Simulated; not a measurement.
CH5ClGeSi: results and run times by method

CH5ClGeSi (SMILES C[Si](Cl)=[GeH2]) has 9 atoms, and is taken here as neutral and with spin multiplicity 1. A run at the r²SCAN-D4/def2-SVP level (107 basis functions) finished in 1.2 s, on 2 threads of an Intel Xeon 6975P-C (Granite Rapids).

Neighbour distances include: Ge–Si 2.36 Å, Si–Cl 2.04 Å, Si–C 1.92 Å, Ge–H 1.59 to 1.60 Å. Single points, computed with an electronic-structure code. Each one ran with 2 threads of an Intel Xeon 6975P-C (Granite Rapids).

Method     Basis                     Energy (hartree)  HOMO–LUMO gap (eV)  Wall time  Notes
r²SCAN-D4  def2-SVP (107 functions)  −2867.19938       2.60                1.2 s      no search from other starts
HF         STO-3G (46 functions)     −2832.22219       –                   0.28 s

No ratio is drawn from the two times, since the runs differ in settings.

The r²SCAN-D4/def2-SVP run was launched with:
    dft run input.yaml --threads 2 --pin off --max-ram 4350MiB --events-out events.jsonl --progress --plain --runs-dir runs

Each time is the wall time of a single run on a host shared with other jobs, which makes it rough. The times of the program are those of a development build of December 2026. Unless noted, its times include a search for a lower state from other starts. The results hold for the settings shown, and need not be converged.
